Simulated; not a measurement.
# The cost of calculations on C6H15AlO

C6H15AlO has 23 atoms, and is taken here as neutral and with spin multiplicity 1. A run at the CCSD(T)/def2-TZVPP level (469 basis functions) finished in 43 s, on one NVIDIA H100 GPU and 5 threads of an AMD EPYC 7R13 (Zen 3). Every run below took under a minute.

Neighbour distances include: Al–O 1.70 Å, Al–C 1.95 to 1.96 Å, C–C 1.33 to 1.50 Å, O–H 0.96 Å. No bond of normal length joins C2H7AlO and C4H8, which come within 2.31 Å. The geometry need not be a minimum. Single points, computed with an electronic-structure code.

| Method | Basis | Energy (hartree) | Correlation energy (hartree) | HOMO–LUMO gap (eV) | Wall time | Hardware | Notes |
| --- | --- | --- | --- | --- | --- | --- | --- |
| LDA | def2-TZVPP (469 functions) | −551.64217 | – | – | 16 s | 1 × NVIDIA H100 + 5 threads, AMD EPYC 7R13 (Zen 3) |  |
| PBE-D4 | def2-TZVPP (469 functions) | −554.96601 | – | – | 18 s | 1 × NVIDIA H100 + 5 threads, AMD EPYC 7R13 (Zen 3) |  |
| B97M-V | def2-TZVPP (469 functions) | −555.44368 | – | – | 22 s | 1 × NVIDIA H100 + 5 threads, AMD EPYC 7R13 (Zen 3) |  |
| r²SCAN-D4 | def2-TZVPP (469 functions) | −555.30322 | – | – | 17 s | 1 × NVIDIA H100 + 5 threads, AMD EPYC 7R13 (Zen 3) |  |
| HF | STO-3G (59 functions) | −546.05594 | – | – | 0.80 s | 5 threads, AMD EPYC 7R13 (Zen 3) |  |
| B3LYP-D4 | def2-TZVPP (469 functions) | −555.58431 | – | – | 19 s | 1 × NVIDIA H100 + 5 threads, AMD EPYC 7R13 (Zen 3) |  |
| PBE0-D4 | def2-TZVPP (469 functions) | −555.03121 | – | 7.43 | 28 s | 1 × NVIDIA H100 + 5 threads, AMD EPYC 7R13 (Zen 3) |  |
| ωB97M-V | def2-TZVPP (469 functions) | −555.33086 | – | – | 36 s | 1 × NVIDIA H100 + 5 threads, AMD EPYC 7R13 (Zen 3) |  |
| PBE-QIDH | def2-TZVPP (469 functions) | −554.88901 | – | – | 23 s | 1 × NVIDIA H100 + 5 threads, AMD EPYC 7R13 (Zen 3) | 12 frozen orbitals |
| MP2 | def2-QZVPP (919 functions) | −554.40111 | −1.46664 | – | 24 s | 1 × NVIDIA H100 + 5 threads, AMD EPYC 7R13 (Zen 3) | 12 frozen orbitals |
| RPA@PBE | def2-TZVPP (469 functions) | −555.13161 | −2.29871 | – | 36 s | 1 × NVIDIA H100 + 5 threads, AMD EPYC 7R13 (Zen 3) | 12 frozen orbitals |
| CCSD(T) | def2-TZVPP (469 functions) | −554.42265 | −1.51034 | – | 43 s | 1 × NVIDIA H100 + 5 threads, AMD EPYC 7R13 (Zen 3) | 12 frozen orbitals |

No ratio to PBE-D4/def2-TZVPP is drawn for the higher levels, because of different settings or a GPU on a shared host. A busy host probably lengthened several of these runs.

The CCSD(T)/def2-TZVPP run was launched with `dft run in.yaml --threads 5 --pin off --events-out ev --progress --plain --max-ram 66560MiB --backend cuda --devices 0, --max-vram 37GiB`.

Times are wall-clock times, each measured once on a host shared with other jobs, which makes it rough. Other jobs may have used the GPU too. The times of the program are those of a development build of December 2026. Unless noted, its times include a search for a lower state from other starts. Results belong to these settings; their convergence is not shown here.
